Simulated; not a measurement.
# C2H6OSSi at 8 levels of theory: results, times and hardware

C2H6OSSi (SMILES [SiH3]SC1CO1) has 11 atoms, and is taken here as neutral and with spin multiplicity 1. A run at the CCSD(T)/def2-TZVPP level (261 basis functions) finished in 41 s, on 4 threads of an AMD EPYC 9R45 (Zen 5). Every run below took under a minute.

Neighbour distances include: Si–S 2.14 Å, C–S 1.79 Å, C–O 1.41 to 1.42 Å, C–C 1.46 Å. Single points, computed with an electronic-structure code. Hardware for each run: 4 threads of an AMD EPYC 9R45 (Zen 5).

| Method | Basis | Energy (hartree) | Correlation energy (hartree) | HOMO–LUMO gap (eV) | Dipole (D) | Wall time | Notes |
| --- | --- | --- | --- | --- | --- | --- | --- |
| PBE-D4 | def2-TZVPP (261 functions) | −842.28506 | – | 5.37 | 1.26 | 1.0 s | also forces |
| r²SCAN-D4 | def2-TZVPP (261 functions) | −842.64584 | – | 5.95 | 1.31 | 1.6 s | also forces |
| PBE0-D4 | def2-TZVPP (261 functions) | −842.35335 | – | 7.48 | – | 1.1 s |  |
| ωB97M-V | def2-TZVPP (261 functions) | −842.67396 | – | 11.43 | 1.31 | 3.7 s | also forces |
| ωB97X-V | def2-TZVPP (261 functions) | −842.63032 | – | 11.89 | – | 2.6 s |  |
| B2PLYP | def2-TZVPP (261 functions) | −842.40904 | – | – | – | 2.0 s | 13 frozen orbitals |
| MP2 | def2-QZVPP (491 functions) | −841.56363 | −0.93247 | – | – | 7.5 s | 13 frozen orbitals |
| CCSD(T) | def2-TZVPP (261 functions) | −841.55806 | −0.95427 | – | – | 41 s | 13 frozen orbitals |

At the same numerical settings on the same kind of machine, r²SCAN-D4/def2-TZVPP took about 1.6 times as long as PBE-D4/def2-TZVPP, and ωB97M-V/def2-TZVPP about 3.7 times. No ratio to PBE-D4/def2-TZVPP is drawn for the other higher levels, since the runs differ in settings.

The CCSD(T)/def2-TZVPP run was launched with `dft run in.yaml --threads 4 --pin off --events-out ev --progress --plain --max-ram 10444MiB`.

Times are wall-clock times, each measured once on a host shared with other jobs, which makes it rough. The times of the program are those of a development build of December 2026. Unless noted, its times include a search for a lower state from other starts. Results belong to these settings; their convergence is not shown here.
